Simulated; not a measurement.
# YInAs2 at 2 levels of theory: results, times and hardware

The system is a crystal of composition YInAs2. A relaxation of cell and atoms at the r²SCAN level (4 atoms, 4×4×4 k mesh) finished in 70 s, on 1 thread of an Intel Xeon Platinum 8488C (Sapphire Rapids). Every run below took under five minutes.

Starting cell: 4 atoms, space group P-4m2, edges of 4.525, 4.525 and 6.452 Å, angles of 90°, 33.02 Å³ per atom. Relaxation of cell and atoms, run with an electronic-structure code. Settings: plane waves to 500 eV with PAW; a 4×4×4 k mesh; no spin polarisation. r²SCAN took 70 s on 1 thread of an Intel Xeon Platinum 8488C (Sapphire Rapids). Result: relaxed volume 31.31 Å³/atom, gap 0.74 eV.

Starting cell: 4 atoms, space group P-4m2, edges of 4.420, 4.420 and 6.285 Å, angles of 90°, 30.70 Å³ per atom. Relaxation of cell and atoms, computed with an electronic-structure code. Settings: plane waves to 420 eV with PAW; an 8×8×6 k mesh; no spin polarisation. PBEsol took 1.8 min on 1 thread of an Intel Xeon Platinum 8488C (Sapphire Rapids). Result: relaxed volume 30.65 Å³/atom, gap 0.31 eV.

The r²SCAN run was launched with `dft run input.yaml --threads 1 --pin off --max-ram 2560MiB --backend cpu --events-out ev --progress --plain --runs-dir out`.

Times are wall-clock times, each measured once on a host shared with other jobs, which makes it rough. The times of the program are those of a development build of December 2026. Gaps are read on the k mesh, which can miss the band edges. The results hold for the settings shown, and need not be converged.
